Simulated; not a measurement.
# What PBE and CCSD(T) cost for AlH4O2Br

AlH4O2Br has 8 atoms, and is taken here as neutral and with spin multiplicity 1. A run at the CCSD(T)/def2-TZVPP level (208 basis functions) took 2.0 min, on 4 threads of an Intel Xeon at 2.5 GHz.

Neighbour distances include: Al–Br 2.71 Å, Al–O 1.69 Å, Br–H 1.56 Å, Al–H 1.63 Å. The geometry comes from a search for a transition state. Single points, computed with an electronic-structure code. Each one ran with 4 threads of an Intel Xeon at 2.5 GHz.

| Method | Basis | Energy (hartree) | Correlation energy (hartree) | HOMO–LUMO gap (eV) | Wall time | Notes |
| --- | --- | --- | --- | --- | --- | --- |
| LDA | def2-TZVPP (208 functions) | −2963.91971 | – | – | 1.8 s |  |
| PBE-D4 | def2-TZVPP (208 functions) | −2968.94403 | – | – | 2.7 s |  |
| B97M-V | def2-TZVPP (208 functions) | −2969.05699 | – | – | 9.5 s |  |
| r²SCAN-D4 | def2-TZVPP (208 functions) | −2969.51534 | – | – | 4.6 s |  |
| HF | STO-3G (41 functions) | −2933.67934 | – | – | 0.35 s |  |
| B3LYP-D4 | def2-TZVPP (208 functions) | −2969.68970 | – | – | 4.0 s |  |
| PBE0-D4 | def2-TZVPP (208 functions) | −2969.05310 | – | 7.96 | 5.0 s |  |
| ωB97M-V | def2-TZVPP (208 functions) | −2969.41155 | – | – | 10 s |  |
| B2PLYP | def2-TZVPP (208 functions) | −2969.02876 | – | – | 7.5 s | 16 frozen orbitals |
| MP2 | def2-QZVPP (393 functions) | −2967.86766 | −1.24051 | – | 32 s | 16 frozen orbitals |
| RPA@PBE | def2-TZVPP (208 functions) | −2967.85197 | −1.34449 | – | 8.0 s | 16 frozen orbitals |
| CCSD(T) | def2-TZVPP (208 functions) | −2967.48429 | −0.92189 | – | 2.0 min | 16 frozen orbitals |

With matching settings and hardware, B2PLYP/def2-TZVPP took about 2.8 times as long as PBE-D4/def2-TZVPP, RPA@PBE/def2-TZVPP about 3.0 times and CCSD(T)/def2-TZVPP about 46 times. No ratio to PBE-D4/def2-TZVPP is drawn for MP2/def2-QZVPP, since the runs differ in settings.

The CCSD(T)/def2-TZVPP run was launched with `dft run in.yaml --threads 4 --pin off --events-out ev --progress --plain --max-ram 9574MiB`.

Each time is the wall time of a single run on a shared host, where other jobs can slow it. The times of the program are those of a development build of December 2026. Unless noted, its times include a search for a lower state from other starts. Results belong to these settings; their convergence is not shown here.
